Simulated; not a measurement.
# What PBEsol and r²SCAN cost for RhBi2As3

The system is a crystal of composition RhBi2As3. A relaxation of cell and atoms at the r²SCAN+rVV10 level (6 atoms, 6×6×4 k mesh) needed 5.8 min, on 2 threads of an Intel Xeon at 2.5 GHz (Skylake/Cascade Lake).

Starting cell: 6 atoms, space group P3m1, edges of 4.014, 4.014 and 9.555 Å, angles of 90°, 90° and 120°, 22.23 Å³ per atom. Relaxation of cell and atoms, computed with an electronic-structure code. Settings: plane waves to 500 eV with PAW; a 6×6×4 k mesh; no spin polarisation. r²SCAN+rVV10 took 5.8 min on 2 threads of an Intel Xeon at 2.5 GHz (Skylake/Cascade Lake). Result: relaxed volume 22.40 Å³/atom, no gap.

Starting cell: 6 atoms, space group P3m1, edges of 4.685, 4.685 and 7.638 Å, angles of 90°, 90° and 120°, 24.20 Å³ per atom. Relaxation of cell and atoms, computed with an electronic-structure code. Settings: plane waves to 420 eV with PAW; a 6×6×4 k mesh; no spin polarisation. PBEsol took 9.2 min on 2 threads of an Intel Xeon at 2.5 GHz (Skylake/Cascade Lake). Result: relaxed volume 22.23 Å³/atom, no gap.

The r²SCAN+rVV10 run was launched with `dft run input.yaml --threads 2 --pin off --max-ram 2211MiB --backend cpu --events-out ev --progress --plain --runs-dir out`.

Times are wall-clock times, each measured once on a host shared with other jobs, which makes it rough. The times of the program are those of a development build of December 2026. The results hold for the settings shown, and need not be converged.
